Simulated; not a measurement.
# CH7InSSi at 11 levels of theory: results, times and hardware

CH7InSSi (SMILES [CH3][InH][S][SiH3]) has 11 atoms, and is taken here as neutral and with spin multiplicity 1. A run at the CCSD(T)/def2-TZVPP level (263 basis functions) needed 2.3 min, on 4 threads of an Intel Xeon Platinum 8259CL (Cascade Lake). Every run below took under five minutes.

Neighbour distances include: In–S 2.41 Å, In–C 2.14 Å, Si–S 2.13 Å, In–H 1.72 Å. Single points, run with an electronic-structure code. Settings: core potential. Hardware for each run: 4 threads of an Intel Xeon Platinum 8259CL (Cascade Lake).

| Method | Basis | Energy (hartree) | Correlation energy (hartree) | HOMO–LUMO gap (eV) | Dipole (D) | Wall time | Notes |
| --- | --- | --- | --- | --- | --- | --- | --- |
| LDA | def2-TZVPP (263 functions) | −916.94198 | – | 3.70 | – | 2.1 s |  |
| revPBE-D4 | def2-TZVPP (263 functions) | −920.14180 | – | 3.92 | – | 2.7 s |  |
| B97M-V | def2-TZVPP (263 functions) | −920.04707 | – | 4.21 | – | 9.0 s |  |
| r²SCAN-D4 | def2-TZVPP (263 functions) | −920.20884 | – | 4.35 | 2.41 | 5.5 s | also forces |
| HSE06-D4 | def2-TZVPP (263 functions) | −919.88988 | – | 4.93 | – | 4.4 s |  |
| PBE0-D4 | def2-TZVPP (263 functions) | −919.90876 | – | 5.69 | – | 4.3 s |  |
| ωB97X-V | def2-TZVPP (263 functions) | −920.07909 | – | 9.72 | – | 9.0 s |  |
| PBE-QIDH | def2-TZVPP (263 functions) | −919.52278 | – | – | – | 7.0 s | 15 frozen orbitals |
| MP2 | def2-QZVPP (489 functions) | −918.72783 | −1.00250 | – | – | 23 s | 15 frozen orbitals |
| RPA@PBE | def2-TZVPP (263 functions) | −918.93069 | −1.29207 | – | – | 7.0 s | 15 frozen orbitals |
| CCSD(T) | def2-TZVPP (263 functions) | −918.55721 | −0.85548 | – | – | 2.3 min | 15 frozen orbitals |

On like hardware and at like settings, PBE-QIDH/def2-TZVPP took about 3.3 times as long as LDA/def2-TZVPP, RPA@PBE/def2-TZVPP about 3.3 times and CCSD(T)/def2-TZVPP about 67 times. No ratio to LDA/def2-TZVPP is drawn for r²SCAN-D4/def2-TZVPP or MP2/def2-QZVPP, since the runs differ in settings.

The CCSD(T)/def2-TZVPP run was launched with `dft run in.yaml --threads 4 --pin off --events-out ev --progress --plain --max-ram 10444MiB`.

Each time is the wall time of a single run on a shared host, where other jobs can slow it. The times of the program are those of a development build of December 2026. Unless noted, its times include a search for a lower state from other starts. Results belong to these settings; their convergence is not shown here.
